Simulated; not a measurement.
# The cost of calculations on C2H4GaO

C2H4GaO has 8 atoms, and is taken here as neutral and with spin multiplicity 2. A run at the CCSD(T)/def2-SVP level (94 basis functions) needed 57 s, on 2 threads of an Intel Xeon at 2.5 GHz (Skylake/Cascade Lake). Every run below took under a minute.

Neighbour distances include: Ga–O 1.85 Å, Ga–C 2.09 to 2.41 Å, C–O 1.42 Å, C–C 1.54 Å. Single points, computed with an electronic-structure code. Settings: unrestricted. Each run used 2 threads of an Intel Xeon at 2.5 GHz (Skylake/Cascade Lake).
- PBE0 (def2-TZVPD, 204 functions; also forces): 23 s; energy −2078.29301 hartree, dipole 2.15 D
- MP2 (def2-TZVPP, 197 functions; 12 frozen orbitals): 21 s; energy −2076.97647 hartree, correlation energy −0.77575 hartree
- CCSD(T) (def2-SVP, 94 functions; 12 frozen orbitals): 57 s; energy −2076.46591 hartree, correlation energy −0.69646 hartree

No ratio to PBE0/def2-TZVPD is drawn for MP2/def2-TZVPP or CCSD(T)/def2-SVP, since the runs differ in settings.

The CCSD(T)/def2-SVP run was launched with `dft run input.yaml --threads 2 --pin off --max-ram 4350MiB --events-out events.jsonl --progress --plain --runs-dir runs`.

Times are wall-clock times, each measured once on a host shared with other jobs, which makes it rough. The times of the program are those of a development build of December 2026. Unless noted, its times include a search for a lower state from other starts. The results hold for the settings shown, and need not be converged.
